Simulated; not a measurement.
# What r²SCAN and PBE0 cost for C3H3F5O

C3H3F5O (SMILES FC(F)OCC(F)(F)F) has 12 atoms, and is taken here as neutral and with spin multiplicity 3, which need not be its ground state. A run at the PBE0/def2-SVPD level (222 basis functions) finished in 17 s, on 4 threads of an Arm Neoverse V1. Every run below took under a minute.

Neighbour distances: C–F 1.33 to 1.35 Å, C–O 1.36 to 1.40 Å, C–C 1.51 Å, C–H 1.10 to 1.11 Å. Single point, computed with an electronic-structure code. Settings: def2-SVPD (222 functions); unrestricted. PBE0 took 17 s on 4 threads of an Arm Neoverse V1. Result: energy −689.09668 hartree.

Another geometry was used too. Neighbour distances: C–F 1.33 to 1.36 Å, C–O 1.36 to 1.41 Å, C–C 1.53 Å, C–H 1.10 to 1.11 Å. Single point, run with an electronic-structure code. Settings: def2-SVP (141 functions); unrestricted; no search from other starts. r²SCAN-D4 took 4.5 s on 4 threads of an Arm Neoverse V1. Result: energy −689.40850 hartree.

The PBE0/def2-SVPD run was launched with `dft run input.yaml --threads 4 --pin off --max-ram 7830MiB --events-out events.jsonl --progress --plain --runs-dir runs`.

Times are wall-clock times, each measured once on a host shared with other jobs, which makes it rough. The times of the program are those of a development build of December 2026. Unless noted, its times include a search for a lower state from other starts. Results belong to these settings; their convergence is not shown here.
